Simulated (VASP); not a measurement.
# How long does HSE06 take for In6Ga3N9?

The system is an interface cell of composition In6Ga3N9. A run at the HSE06 level (18 atoms, 4×4×1 k mesh) needed 45 min in VASP, on one NVIDIA H100 GPU and 4 MPI ranks on an AMD EPYC 7R13 (Zen 3).

Cell: 18 atoms, edges of 3.181, 3.181 and 26.270 Å, angles of 90°, 90° and 120°. Single points with forces and stress, run with VASP 6.6.1. Settings: no spin polarisation.

| Method | Basis | k mesh | Gap (eV) | Largest force (eV/Å) | Wall time | Hardware | Notes |
| --- | --- | --- | --- | --- | --- | --- | --- |
| PBEsol | PAW (Ga_d, In_d, N), 520 eV | 6×6×1 | none | 0.050 | 2.9 min | 1 MPI rank, Intel Xeon Platinum 8488C (Sapphire Rapids) |  |
| r²SCAN | PAW (Ga_d, In_d, N), 580 eV | 4×4×1 | none | 0.104 | 18 min | 1 MPI rank, Intel Xeon Platinum 8488C (Sapphire Rapids) |  |
| HSE06 | PAW (Ga_d, In_d, N), 520 eV | 4×4×1 | 0.12 | 0.150 | 45 min | 1 × NVIDIA H100 + 4 MPI ranks, AMD EPYC 7R13 (Zen 3) | PRECFOCK = Fast |

No ratio to PBEsol is drawn for r²SCAN or HSE06, since the runs differ in hardware or settings. The times of r²SCAN and HSE06 include a first step with PBE, which took 3.2 min and 63 s. A busy host probably lengthened the run of HSE06.

Each step of the HSE06 run was launched with `mpirun -np 4 vasp_std > vasp.out`.

Each time is the wall time of a single run on a shared host, where other jobs can slow it. Other jobs may have used the GPU too. Gaps lie between the cell's highest filled and lowest empty level on the k mesh. The 4×4×1 mesh is coarse, and a denser one would cost more. The results hold for the settings shown, and need not be converged.
